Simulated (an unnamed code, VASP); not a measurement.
# PdAu at 6 levels of theory: results, times and hardware

The system is a crystal of composition PdAu. A relaxation of cell and atoms at the B3LYP level (2 atoms, 5×5×5 k mesh) took 1.7 min in the unnamed code, on one NVIDIA H100 GPU and 2 threads of an AMD EPYC 7R13 (Zen 3).

Starting cell: 2 atoms, space group Fm-3m, edges of 3.443 Å, angles of 60°, 14.43 Å³ per atom. Relaxations of cell and atoms, computed with the unnamed code. Settings: plane waves to 420 eV with PAW; no spin polarisation.

| Method | k mesh | Relaxed volume (Å³/atom) | Gap (eV) | Wall time | Hardware | Notes |
| --- | --- | --- | --- | --- | --- | --- |
| PBE | 6×6×6 | 19.33 | none | 8.5 s | 1 thread, Arm Neoverse V1 |  |
| HF | 5×5×5 | 23.12 | none | 2.4 min | 1 × NVIDIA H100 + 2 threads, AMD EPYC 7R13 (Zen 3) | also fields on a grid |
| B3LYP | 5×5×5 | 20.02 | none | 1.7 min | 1 × NVIDIA H100 + 2 threads, AMD EPYC 7R13 (Zen 3) |  |
| HSE06 | 5×5×5 | 18.91 | none | 91 s | 1 × NVIDIA H100 + 2 threads, AMD EPYC 7R13 (Zen 3) | also fields on a grid |
| PBE0 | 5×5×5 | 18.88 | none | 90 s | 1 × NVIDIA H100 + 2 threads, AMD EPYC 7R13 (Zen 3) |  |

No ratio to PBE is drawn for B3LYP, HSE06 or PBE0, since the runs differ in hardware and settings.

The cell is the same as at the start above. Single points, computed with VASP 6.6.1.

| Method | Basis | k mesh | Gap (eV) | Pressure (GPa) | Hardware | Notes |
| --- | --- | --- | --- | --- | --- | --- |
| r²SCAN+SOC | PAW (Au, Pd), 520 eV | 7×7×7 | – | 67.6 | 1 MPI rank, Intel Xeon Platinum 8559C (Emerald Rapids) | noncollinear spin; also populations and fields on a grid |
| HSE06 | PAW (Au, Pd), 400 eV | 5×5×5 | none | 68.1 | 1 MPI rank, Intel Xeon Platinum 8375C (Ice Lake) | no spin polarisation |

Each step of the HSE06 (VASP) run was launched with `mpirun -np 1 vasp_std > vasp.out`.

Each time is the wall time of a single run on a host shared with other jobs, which makes it rough. Other jobs may have used the GPU too. The unnamed code was a development build of December 2026, and later builds may differ in speed. Results belong to these settings; their convergence is not shown here.
